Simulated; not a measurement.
# C2H7InO2: results and run times by method

C2H7InO2 has 12 atoms, and is taken here as neutral and with spin multiplicity 1. A run at the r²SCAN-D4/def2-SVP level (117 basis functions) finished in 2.8 s, on 2 threads of an Arm Neoverse V1. Every run below took under ten seconds.

Neighbour distances include: In–O 2.03 to 2.44 Å, C–O 1.39 to 1.43 Å, C–C 1.53 Å, In–H 1.69 Å. Single points, computed with an electronic-structure code. Each run used 2 threads of an Arm Neoverse V1.

| Method | Basis | Energy (hartree) | HOMO–LUMO gap (eV) | Wall time | Notes |
| --- | --- | --- | --- | --- | --- |
| r²SCAN-D4 | def2-SVP (117 functions) | −420.75135 | 4.56 | 2.8 s | no search from other starts; core potential |
| HF | STO-3G (54 functions) | −5909.47215 | – | 0.52 s |  |

No cost ratio is given, since the runs differ in settings.

The r²SCAN-D4/def2-SVP run was launched with `dft run input.yaml --threads 2 --pin off --max-ram 5220MiB --events-out events.jsonl --progress --plain --runs-dir runs`.

Each time is the wall time of a single run on a host shared with other jobs, which makes it rough. The times of the program are those of a development build of December 2026. Unless noted, its times include a search for a lower state from other starts. The results hold for the settings shown, and need not be converged.
